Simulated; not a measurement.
# How long does CCSD(T) take for CHBNSe?

CHBNSe (SMILES [CH]=NB=[Se]) has 5 atoms, and is taken here as neutral and with spin multiplicity 2. A run at the CCSD(T)/def2-SVP level (79 basis functions) needed 59 s, on 1 thread of an Intel Xeon at 2.5 GHz (Skylake/Cascade Lake).

Neighbour distances: B–Se 1.77 Å, C–N 1.23 Å, B–N 1.36 Å, C–H 1.12 Å. Single points, computed with an electronic-structure code. Settings: unrestricted. Each run used 1 thread of an Intel Xeon at 2.5 GHz (Skylake/Cascade Lake).
- MP2 (def2-TZVPP, 155 functions; 12 frozen orbitals): 82 s; energy −2518.11626 hartree, correlation energy −0.67321 hartree
- CCSD(T) (def2-SVP, 79 functions; 12 frozen orbitals): 59 s; energy −2517.62641 hartree, correlation energy −0.61258 hartree

No ratio is drawn from the two times, since the runs differ in settings.

Another geometry was used too. Neighbour distances: B–Se 1.72 Å, C–N 1.16 Å, B–N 1.41 Å, C–H 1.08 Å. Single point, computed with an electronic-structure code. Settings: def2-TZVPD (177 functions); unrestricted; no search from other starts. PBE0 took 19 s on 1 thread of an AMD EPYC (Zen 3). Result: energy −2519.41059 hartree.

Another geometry was used too. Neighbour distances: B–Se 1.74 Å, C–N 1.22 Å, B–N 1.33 Å, C–H 1.08 Å. Single point, run with an electronic-structure code. Settings: def2-SVP (79 functions); unrestricted; no search from other starts. r²SCAN-D4 took 7.8 s on 1 thread of an Intel Xeon at 2.5 GHz (Skylake/Cascade Lake). Result: energy −2519.37226 hartree.

The CCSD(T)/def2-SVP run was launched with `dft run input.yaml --threads 1 --pin off --max-ram 2610MiB --events-out events.jsonl --progress --plain --runs-dir runs`.

Each time is the wall time of a single run on a host shared with other jobs, which makes it rough. The program was a development build of December 2026, and later builds may differ in speed. Unless noted, its times include a search for a lower state from other starts. Results belong to these settings; their convergence is not shown here.
